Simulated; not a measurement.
# How long does CCSD(T) take for CuSiNH5?

CuSiNH5 (SMILES N[SiH3].[Cu+]) has 8 atoms, and is taken here with a charge of +1 and with spin multiplicity 1. A run at the CCSD(T)/def2-TZVPPD level (237 basis functions) needed 56 s, on 4 threads of an Arm Neoverse V2. Every run below took under a minute.

Neighbour distances: Si–N 1.83 Å, Si–H 1.48 Å, N–H 1.02 Å. No bond of normal length joins Cu and SiNH5, which come within 3.81 Å. Single points, run with an electronic-structure code. Settings: def2-TZVPPD (237 functions). Each one ran with 4 threads of an Arm Neoverse V2.
- PBE-D4: 2.6 s; energy −1987.04843 hartree
- r²SCAN-D4: 3.8 s; energy −1987.43517 hartree
- B3LYP-D4: 2.3 s; energy −1987.60436 hartree
- PBE0-D4: 2.3 s; energy −1987.08862 hartree, HOMO–LUMO gap 2.21 eV
- ωB97M-V: 7.5 s; energy −1987.37952 hartree
- CCSD(T) (15 frozen orbitals): 56 s; energy −1985.85437 hartree, correlation energy −0.80651 hartree

At the same numerical settings on the same kind of machine, r²SCAN-D4 took about 1.5 times as long as PBE-D4, ωB97M-V about 2.9 times and CCSD(T) about 22 times.

The CCSD(T) run was launched with `dft run in.yaml --threads 4 --pin off --events-out ev --progress --plain --max-ram 9574MiB`.

Times are wall-clock times, each measured once on a shared host, where other jobs can slow it. The program was a development build of December 2026, and later builds may differ in speed. Unless noted, its times include a search for a lower state from other starts. The results hold for the settings shown, and need not be converged.
